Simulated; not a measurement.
# What LDA and CCSD(T) cost for SiAsNH6O

SiAsNH6O (SMILES N[SiH2][AsH]O) has 10 atoms, and is taken here as neutral and with spin multiplicity 1. A run at the CCSD(T)/def2-TZVPP level (236 basis functions) needed 2.2 min, on 4 threads of an Arm Neoverse V2. Every run below took under five minutes.

Neighbour distances include: Si–As 2.38 Å, As–O 1.82 Å, Si–N 1.72 Å, As–H 1.53 Å. Single points, run with an electronic-structure code. Hardware for each run: 4 threads of an Arm Neoverse V2.

| Method | Basis | Energy (hartree) | Correlation energy (hartree) | HOMO–LUMO gap (eV) | Dipole (D) | Wall time | Notes |
| --- | --- | --- | --- | --- | --- | --- | --- |
| LDA | def2-TZVPP (236 functions) | −2653.58845 | – | 3.90 | – | 1.1 s |  |
| BLYP-D4 | def2-TZVPP (236 functions) | −2659.08353 | – | 3.96 | – | 1.8 s |  |
| B97M-V | def2-TZVPP (236 functions) | −2658.53789 | – | 4.55 | – | 7.0 s |  |
| r²SCAN-D4 | def2-TZVPP (236 functions) | −2658.95594 | – | 4.49 | 1.69 | 3.9 s | also forces |
| HSE06-D4 | def2-TZVPP (236 functions) | −2658.51207 | – | 5.24 | – | 2.9 s |  |
| LC-ωPBE | def2-TZVPP (236 functions) | −2658.58997 | – | 10.79 | – | 2.2 s |  |
| PBE0-D4 | def2-TZVPP (236 functions) | −2658.52378 | – | 6.01 | – | 2.5 s |  |
| B2PLYP | def2-TZVPP (236 functions) | −2658.47041 | – | – | – | 4.5 s | 16 frozen orbitals |
| MP2 | def2-QZVPP (453 functions) | −2657.28719 | −1.18189 | – | – | 19 s | 16 frozen orbitals |
| RPA@PBE | def2-TZVPP (236 functions) | −2657.35456 | −1.37551 | – | – | 4.4 s | 16 frozen orbitals |
| CCSD(T) | def2-TZVPP (236 functions) | −2656.96265 | −0.91889 | – | – | 2.2 min | 16 frozen orbitals |

At the same numerical settings on the same kind of machine, B2PLYP/def2-TZVPP took about 4.3 times as long as LDA/def2-TZVPP, RPA@PBE/def2-TZVPP about 4.2 times and CCSD(T)/def2-TZVPP about 130 times. No ratio to LDA/def2-TZVPP is drawn for r²SCAN-D4/def2-TZVPP or MP2/def2-QZVPP, since the runs differ in settings.

The CCSD(T)/def2-TZVPP run was launched with `dft run in.yaml --threads 4 --pin off --events-out ev --progress --plain --max-ram 10444MiB`.

Times are wall-clock times, each measured once on a shared host, where other jobs can slow it. The program was a development build of December 2026, and later builds may differ in speed. Unless noted, its times include a search for a lower state from other starts. The results hold for the settings shown, and need not be converged.
